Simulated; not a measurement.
LaRu2Al2B at 2 levels of theory: results, times and hardware

The system is a crystal of composition LaRu2Al2B. A run at the r²SCAN level (6 atoms, 6×6×10 k mesh) took 75 s, on 1 thread of an Intel Xeon at 2.5 GHz (Skylake/Cascade Lake).

Starting cell: 6 atoms, space group Cmmm, edges of 5.399, 5.399 and 3.650 Å, angles of 90°, 90° and 120°, 15.36 Å³ per atom. Relaxation of cell and atoms, computed with an electronic-structure code. Settings: plane waves to 420 eV with PAW; a 4×4×5 k mesh; no spin polarisation. PBE took 3.8 min on 1 thread of an Intel Xeon at 2.5 GHz (Skylake/Cascade Lake). Result: relaxed volume 17.11 Å³/atom, no gap.

Another cell: 6 atoms, space group Cmmm, edges of 6.333, 6.333 and 3.063 Å, angles of 90°, 90° and 122.9°, 17.20 Å³ per atom. Single point with forces and stress, computed with an electronic-structure code. Settings: plane waves to 500 eV with PAW; a 6×6×10 k mesh; no spin polarisation. r²SCAN took 75 s on 1 thread of an Intel Xeon at 2.5 GHz (Skylake/Cascade Lake). Result: no gap, pressure −1.7 GPa, largest force 0.092 eV/Å.

The r²SCAN run was launched with:
    dft run input.yaml --threads 1 --pin off --max-ram 2560MiB --backend cpu --events-out ev --progress --plain --runs-dir out

Times are wall-clock times, each measured once on a host shared with other jobs, which makes it rough. The program was a development build of December 2026, and later builds may differ in speed. The results hold for the settings shown, and need not be converged.
